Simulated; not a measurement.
NiBi at 2 levels of theory: results, times and hardware

The system is a crystal of composition NiBi. A run at the r²SCAN level (2 atoms, 12×12×12 k mesh) finished in 47 s, on 2 threads of an Arm Neoverse V2. Every run below took under a minute.

Cell: 2 atoms, space group F-43m, edges of 4.181 Å, angles of 60°, 25.84 Å³ per atom. Single points with forces and stress, computed with an electronic-structure code. Settings: a 12×12×12 k mesh. Each run used 2 threads of an Arm Neoverse V2.

Method  Basis        Gap (eV)  Pressure (GPa)  Wall time  Notes
PBE     PAW, 420 eV  none      0.0             3.5 s      no spin polarisation
r²SCAN  PAW, 500 eV  none      −2.2            47 s       spin-polarised; also populations and fields on a grid

No ratio is drawn from the two times, since the runs differ in settings.

The r²SCAN run was launched with:
    dft run input.yaml --threads 2 --pin off --max-ram 2662MiB --backend cpu --events-out ev --progress --plain --runs-dir out

Each time is the wall time of a single run on a host shared with other jobs, which makes it rough. The program was a development build of December 2026, and later builds may differ in speed. With spin, its times can include a search for a lower state. Some runs may not have reached the lowest state. The results hold for the settings shown, and need not be converged.
